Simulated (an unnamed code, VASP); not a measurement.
# The cost of calculations on MgTiCl6

The system is a crystal of composition MgTiCl6. A relaxation of cell and atoms at the r²SCAN+rVV10 level (8 atoms, 6×6×2 k mesh) finished in 7.5 min in the unnamed code, on 4 threads of an Intel Xeon at 2.5 GHz (Skylake/Cascade Lake).

Starting cell: 8 atoms, space group Amm2, edges of 4.842, 4.842 and 9.928 Å, angles of 90°, 90° and 89.9°, 29.09 Å³ per atom. Relaxation of cell and atoms, computed with the unnamed code. Settings: plane waves to 500 eV with PAW; a 6×6×2 k mesh; no spin polarisation. r²SCAN+rVV10 took 7.5 min on 4 threads of an Intel Xeon at 2.5 GHz (Skylake/Cascade Lake). Result: relaxed volume 29.35 Å³/atom, no gap.

The cell is the same as at the start above. Single point with forces and stress, run with VASP 6.6.1. Settings: plane waves to 520 eV with PAW (Cl, Mg, Ti_sv); a 4×4×2 k mesh; no spin polarisation; PBEsol. Result: no gap, pressure −0.1 GPa, largest force 0.005 eV/Å.

The r²SCAN+rVV10 run was launched with `dft run input.yaml --threads 4 --pin off --max-ram 4608MiB --backend cpu --events-out ev --progress --plain --runs-dir out`.

Times are wall-clock times, each measured once on a host shared with other jobs, which makes it rough. The unnamed code was a development build of December 2026, and later builds may differ in speed. The results hold for the settings shown, and need not be converged.
